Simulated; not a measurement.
Timings for NaSiH2OF: SVWN5, B3LYP and more

NaSiH2OF has 6 atoms, and is taken here as neutral and with spin multiplicity 1. A run at the B3LYP-D4/def2-TZVP level (143 basis functions) finished in 8.7 s, on 1 thread of an Intel Xeon at 2.5 GHz (Skylake/Cascade Lake).

Neighbour distances include: Na–Si 2.64 Å, Si–F 1.75 Å, Si–O 1.55 Å, Na–F 2.07 Å. Single points, computed with an electronic-structure code. Settings: def2-TZVP (143 functions). Each run used 1 thread of an Intel Xeon at 2.5 GHz (Skylake/Cascade Lake).

Method             Energy (hartree)  Wall time
SVWN5              −625.11716        3.0 s
revPBE-D3(BJ)-ATM  −628.12269        5.4 s
r²SCAN             −628.15607        9.3 s
HF                 −626.48680        3.0 s
B3LYP-D4           −628.33059        8.7 s
PBE0               −627.88288        7.8 s

On like hardware and at like settings, r²SCAN took about 3.2 times as long as SVWN5, and PBE0 about 2.6 times.

The B3LYP-D4 run was launched with:
    dft run input.yaml --threads 1 --pin off --max-ram 2610MiB --events-out events.jsonl --progress --plain --runs-dir runs

Each time is the wall time of a single run on a shared host, where other jobs can slow it. The times of the program are those of a development build of December 2026. Unless noted, its times include a search for a lower state from other starts. Results belong to these settings; their convergence is not shown here.
